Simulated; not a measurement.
# What HF and r²SCAN cost for C5H6FGeN

C5H6FGeN (SMILES N#CC=[C]1C[CH](F)[GeH2]1) has 14 atoms, and is taken here as neutral and with spin multiplicity 1. A run at the r²SCAN-D4/def2-SVP level (160 basis functions) finished in 2.6 s, on 4 threads of an Arm Neoverse V1.

Neighbour distances include: Ge–C 1.97 to 2.02 Å, C–F 1.38 Å, C–N 1.15 Å, C–C 1.33 to 1.54 Å. Single points, computed with an electronic-structure code. Hardware for each run: 4 threads of an Arm Neoverse V1.

| Method | Basis | Energy (hartree) | Wall time | Notes |
| --- | --- | --- | --- | --- |
| r²SCAN-D4 | def2-SVP (160 functions) | −2424.93987 | 2.6 s | no search from other starts |
| HF | STO-3G (59 functions) | −2393.99915 | 0.32 s |  |

No ratio is drawn from the two times, since the runs differ in settings.

The r²SCAN-D4/def2-SVP run was launched with `dft run input.yaml --threads 4 --pin off --max-ram 7830MiB --events-out events.jsonl --progress --plain --runs-dir runs`.

Each time is the wall time of a single run on a shared host, where other jobs can slow it. The program was a development build of December 2026, and later builds may differ in speed. Unless noted, its times include a search for a lower state from other starts. The results hold for the settings shown, and need not be converged.
